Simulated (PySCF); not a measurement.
# C3H11BO: results and run times by method

C3H11BO has 16 atoms, and is taken here as neutral and with spin multiplicity 1. A run at the CCSD(T)/def2-TZVP level (221 basis functions) finished in 8.2 min in PySCF, on 2 threads of an AMD EPYC 9R45 (Zen 5). Every run below took under ten minutes.

Neighbour distances: B–O 1.61 Å, B–C 1.58 to 1.81 Å, O–H 0.96 Å, C–H 1.09 to 1.10 Å. No bond of normal length joins C3H10BO and H, which come within 1.23 Å. The geometry comes from a search for a transition state. Single points, computed with PySCF 2.14.0. Settings: density fitting. Hardware for each run: 2 threads of an AMD EPYC 9R45 (Zen 5).

| Method | Basis | Energy (hartree) | Correlation energy (hartree) | HOMO–LUMO gap (eV) | Dipole (D) | Wall time | Notes |
| --- | --- | --- | --- | --- | --- | --- | --- |
| PBE-D4 | def2-TZVPP (309 functions) | −220.79603 | – | 6.23 | 1.66 | 15 s |  |
| SVWN5 | def2-TZVPP (309 functions) | −219.11173 | – | 6.20 | 1.69 | 12 s |  |
| r²SCAN-D4 | def2-TZVPP (309 functions) | −220.95808 | – | 7.12 | 1.67 | 28 s |  |
| B3LYP-D4 | def2-TZVPP (309 functions) | −221.11637 | – | 7.87 | 1.70 | 11 s |  |
| PBE0-D4 | def2-TZVPP (309 functions) | −220.82555 | – | 8.41 | 1.70 | 11 s |  |
| ωB97M-V | def2-TZVPP (309 functions) | −220.96125 | – | 12.08 | 1.71 | 70 s |  |
| B2PLYP | def2-TZVPP (309 functions) | −220.88329 | – | – | – | 11 s | 5 frozen orbitals |
| MP2 | def2-TZVPP (309 functions) | −220.53253 | −0.93894 | – | – | 2.5 s | 5 frozen orbitals |
| CCSD(T) | def2-TZVP (221 functions) | −220.58642 | −0.99811 | – | – | 8.2 min | 5 frozen orbitals |

On like hardware and at like settings, r²SCAN-D4/def2-TZVPP took about 1.8 times as long as PBE-D4/def2-TZVPP, ωB97M-V/def2-TZVPP about 4.5 times and B2PLYP/def2-TZVPP about 0.69 times. A ratio under one can come from fewer iterations or a quieter host. No ratio to PBE-D4/def2-TZVPP is drawn for MP2/def2-TZVPP or CCSD(T)/def2-TZVP, because of different settings or a very short run.

The CCSD(T)/def2-TZVP run was launched with `python input.py`.

Each time is the wall time of a single run on a shared host, where other jobs can slow it. Results belong to these settings; their convergence is not shown here.
